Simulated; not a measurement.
Hf3Si2: results and run times by method

Hf3Si2 has 5 atoms, and is taken here with a charge of +1 and with spin multiplicity 2. A run at the PBE0-D4/def2-TZVP level (194 basis functions) took 15 s, on 4 threads of an Arm Neoverse V2. Every run below took under a minute.

Neighbour distances: Hf–Hf 2.75 to 3.03 Å, Hf–Si 2.57 to 2.64 Å. Single points, computed with an electronic-structure code. Settings: def2-TZVP (194 functions); unrestricted; no search from other starts; core potential. Hardware for each run: 4 threads of an Arm Neoverse V2.

Method     Energy (hartree)  Wall time  Notes
PBE-D4     −722.55001        7.5 s      started from an earlier run
r²SCAN-D4  −722.74901        49 s       started from an earlier run
PBE0-D4    −722.46344        15 s

No ratio to PBE-D4 is drawn for r²SCAN-D4 or PBE0-D4, because of different settings or a start from an earlier run. ⟨S²⟩ of the unrestricted determinant reaches 0.92, against 0.75 for a pure spin state.

The PBE0-D4 run was launched with:
    dft run in.yaml --threads 4 --pin off --events-out ev --progress --plain --max-ram 4787MiB

Each time is the wall time of a single run on a shared host, where other jobs can slow it. The program was a development build of December 2026, and later builds may differ in speed. The results hold for the settings shown, and need not be converged.
